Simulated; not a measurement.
# Timings for MgCd3O4: PBE and r²SCAN

The system is a crystal of composition MgCd3O4. A run at the r²SCAN level (8 atoms, 6×6×6 k mesh) finished in 10 s, on 2 threads of an Arm Neoverse V1. Every run below took under a minute.

Cell: 8 atoms, space group Pm-3m, edges of 4.624 Å, angles of 90°, 12.36 Å³ per atom. Single points with forces, stress and bands on a path, run with an electronic-structure code. Settings: a 6×6×6 k mesh; no spin polarisation. Each one ran with 2 threads of an Arm Neoverse V1.

| Method | Basis | Gap (eV) | Pressure (GPa) | Wall time |
| --- | --- | --- | --- | --- |
| PBE | PAW, 420 eV | none | 5.1 | 4.0 s |
| r²SCAN | PAW, 500 eV | 0.50 | 0.0 | 10 s |

No cost ratio is given, since the runs differ in settings.

The r²SCAN run was launched with `dft run input.yaml --threads 2 --pin off --max-ram 3686MiB --backend cpu --events-out ev --progress --plain --runs-dir out`.

Times are wall-clock times, each measured once on a shared host, where other jobs can slow it. The program was a development build of December 2026, and later builds may differ in speed. Gaps are read on the k mesh, which can miss the band edges. The results hold for the settings shown, and need not be converged.
